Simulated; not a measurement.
# PN2H: results and run times by method

PN2H (SMILES N1=PN1) has 4 atoms, and is taken here as neutral and with spin multiplicity 1. A run at the r²SCAN-D4/def2-SVP level (51 basis functions) needed 0.48 s, on 1 thread of an Intel Xeon 6975P-C (Granite Rapids). Every run below took under ten seconds.

Neighbour distances: P–N 1.55 to 1.72 Å, N–N 1.48 Å, N–H 1.03 Å. Single points, computed with an electronic-structure code. Each run used 1 thread of an Intel Xeon 6975P-C (Granite Rapids).

| Method | Basis | Energy (hartree) | Wall time | Notes |
| --- | --- | --- | --- | --- |
| r²SCAN-D4 | def2-SVP (51 functions) | −451.05289 | 0.48 s | no search from other starts |
| HF | STO-3G (20 functions) | −444.83853 | 0.06 s |  |

No cost ratio is given, since the runs differ in settings.

The r²SCAN-D4/def2-SVP run was launched with `dft run input.yaml --threads 1 --pin off --max-ram 2610MiB --events-out events.jsonl --progress --plain --runs-dir runs`.

Each time is the wall time of a single run on a shared host, where other jobs can slow it. The times of the program are those of a development build of December 2026. Unless noted, its times include a search for a lower state from other starts. The results hold for the settings shown, and need not be converged.
